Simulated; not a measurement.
# How long does r²SCAN take for NaTmTe2?

The system is a crystal of composition NaTmTe2. A run at the r²SCAN+U level (4 atoms, 5×5×5 k mesh) took 4.6 min, on 4 threads of an Arm Neoverse N1. Every run below took under ten minutes.

Cell: 4 atoms, space group R-3m, edges of 8.358 Å, angles of 30.4°, 33.21 Å³ per atom. Single points with forces and stress, computed with an electronic-structure code. Settings: spin-polarised.

| Method | Basis | k mesh | Gap (eV) | Pressure (GPa) | Net moment (μB) | Wall time | Hardware | Notes |
| --- | --- | --- | --- | --- | --- | --- | --- | --- |
| PBE | PAW, 420 eV | 7×7×7 | none | 1.8 | 1.68 | 7.8 min | 2 threads, Intel Xeon at 2.7 GHz |  |
| r²SCAN+U | PAW, 500 eV | 5×5×5 | none | 1.2 | 1.96 | 4.6 min | 4 threads, Arm Neoverse N1 | U = 2 eV on Tm; also populations and fields on a grid |

No ratio is drawn from the two times, since the runs differ in hardware and settings.

The r²SCAN+U run was launched with `dft run input.yaml --threads 4 --pin off --max-ram 6144MiB --backend cpu --events-out ev --progress --plain --runs-dir out`.

Times are wall-clock times, each measured once on a shared host, where other jobs can slow it. The program was a development build of December 2026, and later builds may differ in speed. With spin, its times can include a search for a lower state. Some runs may not have reached the lowest state. Results belong to these settings; their convergence is not shown here.
